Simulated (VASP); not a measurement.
# The cost of calculations on Zr3Si2S4

The system is a crystal of composition Zr3Si2S4. A run at the PBE0 level (9 atoms, 2×2×3 k mesh) needed 19 min in VASP, with 1 MPI rank on an AMD EPYC 7R13 (Zen 3).

Cell: 9 atoms, space group P-62m, edges of 6.850, 6.850 and 4.279 Å, angles of 90°, 90° and 60°, 19.32 Å³ per atom. Single points with forces and stress, run with VASP 6.6.1. Settings: no spin polarisation.

| Method | Basis | k mesh | Gap (eV) | Pressure (GPa) | Largest force (eV/Å) | Wall time | Hardware | Notes |
| --- | --- | --- | --- | --- | --- | --- | --- | --- |
| PBE | PAW (S, Si, Zr_sv), 500 eV | 6×6×8 | none | −9.9 | 2.726 | 7.2 min | 1 MPI rank, Intel Xeon |  |
| PBE0 | PAW (S, Si, Zr_sv), 400 eV | 2×2×3 | none | −13.0 | 3.372 | 19 min | 1 MPI rank, AMD EPYC 7R13 (Zen 3) | PRECFOCK = Fast |

No cost ratio is given, since the runs differ in hardware and settings. The forces show that the atoms are well away from equilibrium. The time of PBE0 includes a first step with PBE, which took 31 s.

Each step of the PBE0 run was launched with `mpirun -np 1 vasp_std > vasp.out`.

Each time is the wall time of a single run on a host shared with other jobs, which makes it rough. The 2×2×3 mesh is coarse, and a denser one would cost more. Results belong to these settings; their convergence is not shown here.
